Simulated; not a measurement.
# What HF and r²SCAN cost for C6H11Cl

C6H11Cl (SMILES CC=CC(C)(C)Cl) has 18 atoms, and is taken here as neutral and with spin multiplicity 1. A run at the r²SCAN-D4/def2-SVP level (157 basis functions) needed 2.6 s, on 4 threads of an Arm Neoverse V1. Every run below took under ten seconds.

Neighbour distances: C–Cl 1.80 Å, C–C 1.32 to 1.53 Å, C–H 1.08 to 1.09 Å. Single points, computed with an electronic-structure code. Each one ran with 4 threads of an Arm Neoverse V1.
- r²SCAN-D4 (def2-SVP, 157 functions; no search from other starts): 2.6 s; energy −694.95770 hartree
- HF (STO-3G, 50 functions): 0.24 s; energy −685.40474 hartree

No ratio is drawn from the two times, since the runs differ in settings.

The r²SCAN-D4/def2-SVP run was launched with `dft run input.yaml --threads 4 --pin off --max-ram 7830MiB --events-out events.jsonl --progress --plain --runs-dir runs`.

Times are wall-clock times, each measured once on a host shared with other jobs, which makes it rough. The times of the program are those of a development build of December 2026. Unless noted, its times include a search for a lower state from other starts. Results belong to these settings; their convergence is not shown here.
